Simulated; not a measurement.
# The cost of calculations on MgGa107N108

The system is a supercell of composition MgGa107N108 with a charge of −1 per cell. A run at the HSE06 level (216 atoms, 1×1×1 shifted k mesh) took 5.4 min, on one NVIDIA GB200 GPU and 8 threads of an Arm Neoverse V2. Every run below took under ten minutes.

Cell: 216 atoms, edges of 13.494 Å, angles of 90°, 11.38 Å³ per atom. Single point with forces, populations and analysis of states, run with an electronic-structure code. Settings: plane waves to 420 eV with PAW; a 1×1×1 shifted k mesh; no spin polarisation; symmetry off. HSE06 took 5.4 min on one NVIDIA GB200 GPU and 8 threads of an Arm Neoverse V2. Result: gap 3.69 eV, largest force 0.025 eV/Å.

Starting cell: 216 atoms, edges of 13.494 Å, angles of 90°, 11.38 Å³ per atom. Its atoms' positions may differ from those above. Relaxation of the atoms, computed with an electronic-structure code. Further output: populations. Settings: plane waves to 420 eV with PAW; a 1×1×1 shifted k mesh; no spin polarisation; symmetry off. PBEsol took 11 s on one NVIDIA GB200 GPU and 8 threads of an Arm Neoverse V2. Result: gap 2.42 eV.

The HSE06 run was launched with `dft run in.yaml --threads 8 --pin off --max-ram 118750MiB --runs-dir r --events-out ev --progress --plain --backend cuda --devices 0, --max-vram 170GiB`.

Times are wall-clock times, each measured once on a host shared with other jobs, which makes it rough. Other jobs may have used the GPU too. The times of the program are those of a development build of December 2026. Gaps lie between the cell's highest filled and lowest empty level on the k mesh. Results belong to these settings; their convergence is not shown here.
